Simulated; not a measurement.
# How long does CCSD(T) take for C2H8FGaOSi?

C2H8FGaOSi has 14 atoms, and is taken here with a charge of +1 and with spin multiplicity 2. A run at the CCSD(T)/def2-TZVPP level (326 basis functions) finished in 57 s, on one NVIDIA H100 GPU and 2 threads of an AMD EPYC 7R13 (Zen 3).

Neighbour distances include: Ga–Si 2.41 Å, Ga–C 2.02 Å, Si–C 1.88 Å, C–F 1.41 Å. Single points, run with an electronic-structure code. Settings: unrestricted. Each run used one NVIDIA H100 GPU and 2 threads of an AMD EPYC 7R13 (Zen 3).

| Method | Basis | Energy (hartree) | Correlation energy (hartree) | Wall time | Notes |
| --- | --- | --- | --- | --- | --- |
| PBE-D4 | def2-TZVPP (326 functions) | −2469.50976 | – | 5.5 s |  |
| r²SCAN-D4 | def2-TZVPP (326 functions) | −2470.06087 | – | 6.0 s |  |
| B3LYP-D4 | def2-TZVPP (326 functions) | −2470.31272 | – | 4.5 s |  |
| PBE0-D4 | def2-TZVPP (326 functions) | −2469.57686 | – | 4.5 s |  |
| ωB97M-V | def2-TZVPP (326 functions) | −2469.98532 | – | 7.5 s |  |
| B2PLYP | def2-TZVPP (326 functions) | −2469.54600 | – | 6.0 s | 18 frozen orbitals |
| MP2 | def2-QZVPP (627 functions) | −2468.20650 | −1.48365 | 16 s | 18 frozen orbitals |
| CCSD(T) | def2-TZVPP (326 functions) | −2467.91758 | −1.25534 | 57 s | 18 frozen orbitals |

No ratio to PBE-D4/def2-TZVPP is drawn for the higher levels, because of different settings or searches for a lower state.

The CCSD(T)/def2-TZVPP run was launched with `dft run in.yaml --threads 2 --pin off --events-out ev --progress --plain --max-ram 22528MiB --backend cuda --devices 0, --max-vram 18GiB`.

Each time is the wall time of a single run on a host shared with other jobs, which makes it rough. Other jobs may have used the GPU too. The times of the program are those of a development build of December 2026. Unless noted, its times include a search for a lower state from other starts. Results belong to these settings; their convergence is not shown here.
